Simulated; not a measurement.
# How long does CCSD(T) take for CS2Si?

CS2Si (SMILES S=c1[si-][s+]1) has 4 atoms, and is taken here as neutral and with spin multiplicity 1. A run at the CCSD(T)/def2-TZVPP level (157 basis functions) finished in 42 s, on 1 thread of an Arm Neoverse V2. Every run below took under a minute.

Neighbour distances: Si–S 2.18 Å, C–S 1.62 to 1.83 Å, Si–C 1.88 Å. Single points, run with an electronic-structure code. Hardware for each run: 1 thread of an Arm Neoverse V2.
- PBE0 (def2-TZVPD, 172 functions; also forces): 8.1 s; energy −1123.54458 hartree, HOMO–LUMO gap 2.70 eV, dipole 2.49 D
- CCSD(T) (def2-TZVPP, 157 functions; 16 frozen orbitals): 42 s; energy −1122.51054 hartree, correlation energy −0.66045 hartree

No cost ratio is given, since the runs differ in settings.

Another geometry was used too. Neighbour distances: Si–S 2.24 Å, C–S 1.61 to 1.75 Å, Si–C 1.89 Å. Single point, computed with an electronic-structure code. Settings: def2-SVP (68 functions); no search from other starts. r²SCAN-D4 took 1.9 s on 1 thread of an Arm Neoverse V2. Result: energy −1123.46993 hartree.

The CCSD(T)/def2-TZVPP run was launched with `dft run input.yaml --threads 1 --pin off --max-ram 2610MiB --events-out events.jsonl --progress --plain --runs-dir runs`.

Times are wall-clock times, each measured once on a shared host, where other jobs can slow it. The program was a development build of December 2026, and later builds may differ in speed. Unless noted, its times include a search for a lower state from other starts. Results belong to these settings; their convergence is not shown here.
